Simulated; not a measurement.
How long does r²SCAN take for CH2KN?

CH2KN has 5 atoms, and is taken here as neutral and with spin multiplicity 1. A run at the r²SCAN-D4/def2-SVP level (62 basis functions) finished in 3.3 s, on 1 thread of an Intel Xeon at 2.5 GHz (Skylake/Cascade Lake).

Neighbour distances: K–N 2.41 Å, K–C 3.48 Å, C–N 1.23 Å, C–H 1.11 to 1.12 Å. Single points, computed with an electronic-structure code. Hardware for each run: 1 thread of an Intel Xeon at 2.5 GHz (Skylake/Cascade Lake).

Method     Basis                    Energy (hartree)  Wall time  Notes
r²SCAN-D4  def2-SVP (62 functions)  −693.69681        3.3 s      no search from other starts
HF         STO-3G (25 functions)    −685.30044        0.58 s

No ratio is drawn from the two times, since the runs differ in settings.

The r²SCAN-D4/def2-SVP run was launched with:
    dft run input.yaml --threads 1 --pin off --max-ram 2610MiB --events-out events.jsonl --progress --plain --runs-dir runs

Times are wall-clock times, each measured once on a host shared with other jobs, which makes it rough. The program was a development build of December 2026, and later builds may differ in speed. Unless noted, its times include a search for a lower state from other starts. The results hold for the settings shown, and need not be converged.
